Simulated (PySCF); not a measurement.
# Timings for C3H2NO: B3LYP, PBE0 and more

C3H2NO (SMILES N#C[CH]C=O) has 7 atoms, and is taken here as neutral and with spin multiplicity 2. A run at the PBE0-D3(BJ)/def2-TZVP level (167 basis functions) needed 15 s in PySCF, on 1 thread of an Intel Xeon at 2.7 GHz.

Neighbour distances: C–O 1.21 Å, C–N 1.17 Å, C–C 1.39 to 1.45 Å, C–H 1.09 to 1.12 Å. Single points, computed with PySCF 2.14.0 (with in-house routines). Settings: unrestricted; density fitting. Each one ran with 1 thread of an Intel Xeon at 2.7 GHz.

| Method | Basis | Energy (hartree) | Dipole (D) | Wall time |
| --- | --- | --- | --- | --- |
| B3LYP | aug-cc-pVDZ (133 functions) | −245.45354 | 0.68 | 7.5 s |
| LC-ωPBE | def2-TZVP (167 functions) | −245.33546 | 0.74 | 38 s |
| PBE0-D3(BJ) | def2-TZVP (167 functions) | −245.23463 | 0.73 | 15 s |

No ratio to B3LYP/aug-cc-pVDZ is drawn for LC-ωPBE/def2-TZVP or PBE0-D3(BJ)/def2-TZVP, since the runs differ in settings.

Each time is the wall time of a single run on a host shared with other jobs, which makes it rough. Results belong to these settings; their convergence is not shown here.
